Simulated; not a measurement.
# GeP: results and run times by method

The system is a crystal of composition GeP. A relaxation of cell and atoms at the r²SCAN level (4 atoms, 12×12×8 k mesh) finished in 13 min, on 1 thread of an Intel Xeon Platinum 8259CL (Cascade Lake).

Starting cell: 4 atoms, space group P6_3mc, edges of 3.860, 3.860 and 6.380 Å, angles of 90°, 90° and 120°, 20.58 Å³ per atom. Relaxation of cell and atoms, run with an electronic-structure code. Settings: plane waves to 500 eV with PAW; a 12×12×8 k mesh; no spin polarisation. r²SCAN took 13 min on 1 thread of an Intel Xeon Platinum 8259CL (Cascade Lake). Result: relaxed volume 20.04 Å³/atom, no gap.

Starting cell: 4 atoms, space group P6_3/mmc, edges of 3.902, 3.902 and 6.302 Å, angles of 90°, 90° and 120°, 20.77 Å³ per atom. Relaxation of cell and atoms, run with an electronic-structure code. Settings: plane waves to 420 eV with PAW; a 6×6×4 k mesh; no spin polarisation. PBE took 16 s on 1 thread of an Intel Xeon Platinum 8259CL (Cascade Lake). Result: relaxed volume 17.88 Å³/atom, no gap.

The r²SCAN run was launched with `dft run input.yaml --threads 1 --pin off --max-ram 2560MiB --backend cpu --events-out ev --progress --plain --runs-dir out`.

Times are wall-clock times, each measured once on a shared host, where other jobs can slow it. The times of the program are those of a development build of December 2026. Results belong to these settings; their convergence is not shown here.
